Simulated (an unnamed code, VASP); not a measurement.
# CdGeAs2: results and run times by method

The system is a crystal of composition CdGeAs2. A run at the HSE06 level (8 atoms, 4×4×4 k mesh) finished in 6.0 min in the unnamed code, on one NVIDIA H100 GPU and 2 threads of an AMD EPYC 7R13 (Zen 3).

Cell: 8 atoms, space group I-42d, edges of 7.068 Å, angles of 130°, 130° and 73.5°, 25.30 Å³ per atom. Single points with forces and stress, computed with the unnamed code. Settings: a 4×4×4 k mesh; no spin polarisation.

| Method | Basis | Gap (eV) | Pressure (GPa) | Largest force (eV/Å) | Wall time | Hardware | Notes |
| --- | --- | --- | --- | --- | --- | --- | --- |
| PBE | PAW, 420 eV | 0.21 | 2.2 | 0.141 | 30 s | 1 thread, Arm Neoverse N1 |  |
| r²SCAN | PAW, 500 eV | 0.10 | −0.1 | 0.003 | 22 s | 4 threads, Intel Xeon at 2.5 GHz (Skylake/Cascade Lake) |  |
| HSE06 | PAW, 420 eV | 0.45 | 0.0 | 0.030 | 6.0 min | 1 × NVIDIA H100 + 2 threads, AMD EPYC 7R13 (Zen 3) | also bands on a path |
| PBE0 | PAW, 420 eV | 0.99 | −0.2 | 0.037 | 44 s | 1 × NVIDIA H100 + 2 threads, AMD EPYC 7R13 (Zen 3) |  |

No ratio to PBE is drawn for r²SCAN, HSE06 or PBE0, since the runs differ in hardware and settings. From PBE to HSE06 the gap goes from 0.21 to 0.45 eV.

The starting cell is the same as above. Relaxations of cell and atoms, computed with VASP 6.6.1. Settings: an 8×8×8 k mesh; no spin polarisation. Each run used 1 MPI rank on an Intel Xeon.

| Method | Basis | Relaxed volume (Å³/atom) | Gap (eV) |
| --- | --- | --- | --- |
| PBE | PAW (As, Cd, Ge_d), 500 eV | 26.33 | 0.12 |
| r²SCAN | PAW (As, Cd, Ge_d), 550 eV | 25.32 | 0.07 |

Each step of the r²SCAN (VASP) run was launched with `mpirun -np 1 vasp_std > vasp.out`.

Times are wall-clock times, each measured once on a host shared with other jobs, which makes it rough. Other jobs may have used the GPU too. The unnamed code was a development build of December 2026, and later builds may differ in speed. Gaps are read on the k mesh, which can miss the band edges. Results belong to these settings; their convergence is not shown here.
